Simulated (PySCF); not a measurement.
# C6H5F3O: results and run times by method

C6H5F3O (SMILES C=C1CC1C(=O)C(F)(F)F) has 15 atoms, and is taken here as neutral and with spin multiplicity 1. A TDDFT calculation at the PBE0/def2-SVPD level (252 basis functions) needed 50 s in PySCF, on 1 thread of an Arm Neoverse V1.

Neighbour distances: C–F 1.33 to 1.34 Å, C–O 1.20 Å, C–C 1.30 to 1.56 Å, C–H 1.08 Å. TDDFT calculations with polarisability, run with PySCF 2.14.0 (with in-house routines). Settings: def2-SVPD (252 functions); density fitting. Hardware for each run: 1 thread of an Arm Neoverse V1.

| Method | Lowest singlet excitation (eV) | HOMO–LUMO gap (eV) | Wall time | Notes |
| --- | --- | --- | --- | --- |
| BP86 | 4.03 | 3.83 | 80 s | 3 singlets and 5 triplets |
| PBE0 | 4.32 | 6.34 | 50 s | 6 singlets and 2 triplets |

No ratio is drawn from the two times, since the runs differ in settings.

Each time is the wall time of a single run on a host shared with other jobs, which makes it rough. Results belong to these settings; their convergence is not shown here.
